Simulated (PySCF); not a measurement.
C5H8S: results and run times by method

C5H8S (SMILES C=CCC1CS1) has 14 atoms, and is taken here as neutral and with spin multiplicity 1. An NMR calculation at the PBE0/pcSseg-1 level (149 basis functions) finished in 20 s in PySCF, on 1 thread of an Intel Xeon Platinum 8375C (Ice Lake). Every run below took under a minute.

Neighbour distances: C–S 1.75 to 1.84 Å, C–C 1.28 to 1.52 Å, C–H 1.05 to 1.18 Å. TDDFT calculation with polarisability, computed with PySCF 2.14.0 (with in-house routines). Settings: def2-SVPD (191 functions); density fitting. CAM-B3LYP (5 singlets and 2 triplets) took 29 s on 1 thread of an Intel Xeon Platinum 8375C (Ice Lake). Result: lowest singlet excitation 4.76 eV, HOMO–LUMO gap 8.61 eV.

The geometry is the same as above. NMR calculation with field gradients, computed with PySCF 2.14.0 (with in-house routines). Settings: pcSseg-1 (149 functions); density fitting. PBE0 took 20 s on 1 thread of an Intel Xeon Platinum 8375C (Ice Lake). Result: mean C shielding 110.9 ppm, mean H shielding 27.38 ppm, HOMO–LUMO gap 6.41 eV.

Times are wall-clock times, each measured once on a shared host, where other jobs can slow it. The results hold for the settings shown, and need not be converged.
